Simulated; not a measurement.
# CH2B2ClF2: results and run times by method

CH2B2ClF2 (SMILES FB[C](Cl)BF) has 8 atoms, and is taken here as neutral and with spin multiplicity 2. A run at the r²SCAN-D4/def2-SVP level (98 basis functions) took 2.2 s, on 2 threads of an Intel Xeon Platinum 8488C (Sapphire Rapids). Every run below took under ten seconds.

Neighbour distances: C–Cl 1.70 Å, B–F 1.32 Å, B–C 1.54 to 1.55 Å, B–H 1.17 Å. Single points, computed with an electronic-structure code. Settings: unrestricted. Each run used 2 threads of an Intel Xeon Platinum 8488C (Sapphire Rapids).

| Method | Basis | Energy (hartree) | Wall time | Notes |
| --- | --- | --- | --- | --- |
| r²SCAN-D4 | def2-SVP (98 functions) | −748.42232 | 2.2 s | no search from other starts |
| HF | STO-3G (36 functions) | −738.05138 | 0.22 s |  |

No cost ratio is given, since the runs differ in settings.

The r²SCAN-D4/def2-SVP run was launched with `dft run input.yaml --threads 2 --pin off --max-ram 4350MiB --events-out events.jsonl --progress --plain --runs-dir runs`.

Each time is the wall time of a single run on a shared host, where other jobs can slow it. The times of the program are those of a development build of December 2026. Unless noted, its times include a search for a lower state from other starts. Results belong to these settings; their convergence is not shown here.
